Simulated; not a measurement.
# What PBE and PBE0 cost for C5H15NTi

C5H15NTi has 22 atoms, and is taken here with a charge of +1 and with spin multiplicity 2. A run at the PBE0-D4/def2-TZVP level (321 basis functions) needed 41 s, on 4 threads of an Arm Neoverse V1.

Neighbour distances: Ti–N 1.86 Å, Ti–C 2.07 to 2.95 Å, C–N 1.44 Å, C–H 1.10 to 1.11 Å. Single points, run with an electronic-structure code. Settings: def2-TZVP (321 functions); unrestricted; no search from other starts. Each run used 4 threads of an Arm Neoverse V1.

| Method | Energy (hartree) | Wall time | Notes |
| --- | --- | --- | --- |
| PBE-D4 | −1103.02359 | 16 s | started from an earlier run |
| PBE0-D4 | −1103.05855 | 41 s |  |

No cost ratio is given, since the runs differ in settings.

The PBE0-D4 run was launched with `dft run in.yaml --threads 4 --pin off --events-out ev --progress --plain --max-ram 4787MiB`.

Each time is the wall time of a single run on a shared host, where other jobs can slow it. The program was a development build of December 2026, and later builds may differ in speed. The results hold for the settings shown, and need not be converged.
